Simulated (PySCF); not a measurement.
# Timings for C8H11P: PBE and PBE0

C8H11P (SMILES CP(C)c1ccccc1) has 20 atoms, and is taken here as neutral and with spin multiplicity 1. An NMR calculation at the PBE0/pcSseg-1 level (215 basis functions) finished in 30 s in PySCF, on 1 thread of an AMD EPYC 7R13 (Zen 3).

Neighbour distances: C–P 1.84 to 1.85 Å, C–C 1.39 to 1.40 Å, C–H 1.09 to 1.10 Å. NMR calculations, run with PySCF 2.14.0 (with in-house routines). Settings: pcSseg-1 (215 functions); density fitting. Each run used 1 thread of an AMD EPYC 7R13 (Zen 3).
- PBE: 45 s; mean C shielding 74.7 ppm, mean H shielding 27.24 ppm, HOMO–LUMO gap 3.93 eV
- PBE0 (also field gradients): 30 s; mean C shielding 77.6 ppm, mean H shielding 27.25 ppm, HOMO–LUMO gap 5.84 eV

No cost ratio is given, since the runs differ in settings.

Times are wall-clock times, each measured once on a shared host, where other jobs can slow it. The results hold for the settings shown, and need not be converged.
